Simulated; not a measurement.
# What LDA and CCSD(T) cost for Si2NH7O2

Si2NH7O2 (SMILES N[SiH](O)[SiH2]O) has 12 atoms, and is taken here as neutral and with spin multiplicity 1. A run at the CCSD(T)/def2-TZVPP level (275 basis functions) needed 3.2 min, on 4 threads of an Arm Neoverse V2. Every run below took under five minutes.

Neighbour distances include: Si–Si 2.35 Å, Si–O 1.65 to 1.67 Å, Si–N 1.71 Å, Si–H 1.49 Å. Single points, run with an electronic-structure code. Each one ran with 4 threads of an Arm Neoverse V2.

| Method | Basis | Energy (hartree) | Correlation energy (hartree) | HOMO–LUMO gap (eV) | Dipole (D) | Wall time | Notes |
| --- | --- | --- | --- | --- | --- | --- | --- |
| LDA | def2-TZVPP (275 functions) | −784.75517 | – | 5.07 | – | 1.4 s |  |
| revPBE-D4 | def2-TZVPP (275 functions) | −788.46456 | – | 5.21 | – | 2.2 s |  |
| B97M-V | def2-TZVPP (275 functions) | −788.42986 | – | 5.68 | – | 10 s |  |
| r²SCAN-D4 | def2-TZVPP (275 functions) | −788.47982 | – | 5.81 | 3.63 | 4.9 s | also forces |
| HSE06-D4 | def2-TZVPP (275 functions) | −788.14758 | – | 6.56 | – | 3.3 s |  |
| PBE0-D4 | def2-TZVPP (275 functions) | −788.17115 | – | 7.34 | – | 3.2 s |  |
| ωB97X-V | def2-TZVPP (275 functions) | −788.47483 | – | 11.70 | – | 8.0 s |  |
| B2PLYP | def2-TZVPP (275 functions) | −788.25389 | – | – | – | 5.5 s | 13 frozen orbitals |
| MP2 | def2-QZVPP (521 functions) | −787.41009 | −1.01780 | – | – | 23 s | 13 frozen orbitals |
| RPA@PBE | def2-TZVPP (275 functions) | −787.83308 | −1.53797 | – | – | 5.5 s | 13 frozen orbitals |
| CCSD(T) | def2-TZVPP (275 functions) | −787.38189 | −1.01848 | – | – | 3.2 min | 13 frozen orbitals |

With matching settings and hardware, B2PLYP/def2-TZVPP took about 4.1 times as long as LDA/def2-TZVPP, RPA@PBE/def2-TZVPP about 4.1 times and CCSD(T)/def2-TZVPP about 140 times. No ratio to LDA/def2-TZVPP is drawn for r²SCAN-D4/def2-TZVPP or MP2/def2-QZVPP, since the runs differ in settings.

The CCSD(T)/def2-TZVPP run was launched with `dft run in.yaml --threads 4 --pin off --events-out ev --progress --plain --max-ram 10444MiB`.

Times are wall-clock times, each measured once on a shared host, where other jobs can slow it. The program was a development build of December 2026, and later builds may differ in speed. Unless noted, its times include a search for a lower state from other starts. The results hold for the settings shown, and need not be converged.
